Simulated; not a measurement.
# C3H7BGe: results and run times by method

C3H7BGe (SMILES BC#C[CH2][GeH3]) has 12 atoms, and is taken here as neutral and with spin multiplicity 1. A run at the CCSD(T)/def2-SVP level (123 basis functions) needed 8.4 s, on 2 threads of an Intel Xeon 6975P-C (Granite Rapids). Every run below took under ten seconds.

Neighbour distances include: Ge–C 2.00 Å, C–C 1.23 to 1.44 Å, B–C 1.50 Å, Ge–H 1.54 Å. Single points, computed with an electronic-structure code. Each one ran with 2 threads of an Intel Xeon 6975P-C (Granite Rapids).

| Method | Basis | Energy (hartree) | Correlation energy (hartree) | Wall time | Notes |
| --- | --- | --- | --- | --- | --- |
| MP2 | def2-TZVPP (270 functions) | −2218.54468 | −0.83303 | 5.4 s | 13 frozen orbitals |
| CCSD(T) | def2-SVP (123 functions) | −2218.06902 | −0.77771 | 8.4 s | 13 frozen orbitals |

No cost ratio is given, since the runs differ in settings.

Another geometry was used too. Neighbour distances include: Ge–C 1.99 Å, C–C 1.21 to 1.44 Å, B–C 1.49 Å, Ge–H 1.49 to 1.50 Å. Single point, run with an electronic-structure code. Settings: def2-SVP (123 functions); no search from other starts. r²SCAN-D4 took 2.3 s on 2 threads of an Intel Xeon Platinum 8488C (Sapphire Rapids). Result: energy −2219.83111 hartree.

The CCSD(T)/def2-SVP run was launched with `dft run input.yaml --threads 2 --pin off --max-ram 5220MiB --events-out events.jsonl --progress --plain --runs-dir runs`.

Times are wall-clock times, each measured once on a host shared with other jobs, which makes it rough. The program was a development build of December 2026, and later builds may differ in speed. Unless noted, its times include a search for a lower state from other starts. Results belong to these settings; their convergence is not shown here.
